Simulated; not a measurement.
# What PBEsol and r²SCAN cost for HfSi2

The system is a crystal of composition HfSi2. A relaxation of cell and atoms at the r²SCAN level (9 atoms, 12×12×6 k mesh) needed 5.8 min, on 2 threads of an Arm Neoverse V1.

Starting cell: 9 atoms, space group P6_422, edges of 4.941, 4.941 and 6.812 Å, angles of 90°, 90° and 120°, 16.00 Å³ per atom. Relaxation of cell and atoms, run with an electronic-structure code. Settings: plane waves to 500 eV with PAW; a 12×12×6 k mesh; no spin polarisation. r²SCAN took 5.8 min on 2 threads of an Arm Neoverse V1. Result: relaxed volume 16.00 Å³/atom, no gap.

Starting cell: 9 atoms, space group P6_422, edges of 4.910, 4.910 and 6.796 Å, angles of 90°, 90° and 120°, 15.76 Å³ per atom. Relaxation of cell and atoms, run with an electronic-structure code. Settings: plane waves to 420 eV with PAW; a 12×12×6 k mesh; no spin polarisation. PBEsol took 69 s on 2 threads of an Intel Xeon 6975P-C (Granite Rapids). Result: relaxed volume 15.76 Å³/atom, no gap.

The r²SCAN run was launched with `dft run input.yaml --threads 2 --pin off --max-ram 5120MiB --backend cpu --events-out ev --progress --plain --runs-dir out`.

Each time is the wall time of a single run on a shared host, where other jobs can slow it. The program was a development build of December 2026, and later builds may differ in speed. The results hold for the settings shown, and need not be converged.
